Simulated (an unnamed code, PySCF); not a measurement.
# The cost of calculations on C4H9B

C4H9B (SMILES BCCC=C) has 14 atoms, and is taken here as neutral and with spin multiplicity 1. An NMR calculation at the B3LYP/pcSseg-1 level (130 basis functions) took 6.5 s in PySCF, on 1 thread of an Intel Xeon 6975P-C (Granite Rapids).

Neighbour distances: C–C 1.33 to 1.53 Å, B–C 1.56 Å, C–H 1.09 to 1.11 Å, B–H 1.21 Å. NMR calculations, run with PySCF 2.14.0 (with in-house routines). Settings: pcSseg-1 (130 functions); density fitting. Hardware for each run: 1 thread of an Intel Xeon 6975P-C (Granite Rapids).
- KT2: 10 s; mean C shielding 100.8 ppm, mean H shielding 26.74 ppm, HOMO–LUMO gap 3.88 eV
- PBE: 9.9 s; mean C shielding 92.9 ppm, mean H shielding 26.62 ppm, HOMO–LUMO gap 3.88 eV
- B3LYP: 6.5 s; mean C shielding 92.2 ppm, mean H shielding 26.98 ppm, HOMO–LUMO gap 5.57 eV
- PBE0: 6.4 s; mean C shielding 98.0 ppm, mean H shielding 26.78 ppm, HOMO–LUMO gap 6.04 eV
- ωB97X-D: 8.2 s; mean C shielding 98.7 ppm, mean H shielding 27.00 ppm, HOMO–LUMO gap 9.85 eV

On like hardware and at like settings, PBE0 took about 0.64 times as long as PBE. A ratio under one can come from fewer iterations or a quieter host.

Another geometry was used too. Neighbour distances: C–C 1.32 to 1.54 Å, B–C 1.57 Å, C–H 1.08 to 1.10 Å, B–H 1.17 Å. Single point, computed with the unnamed code. Settings: def2-SVP (115 functions); no search from other starts. r²SCAN-D4 result: energy −182.37795 hartree.

The r²SCAN-D4/def2-SVP run was launched with `dft run input.yaml --threads 2 --pin off --max-ram 4350MiB --events-out events.jsonl --progress --plain --runs-dir runs`.

Times are wall-clock times, each measured once on a shared host, where other jobs can slow it. The unnamed code was a development build of December 2026. Results belong to these settings; their convergence is not shown here.
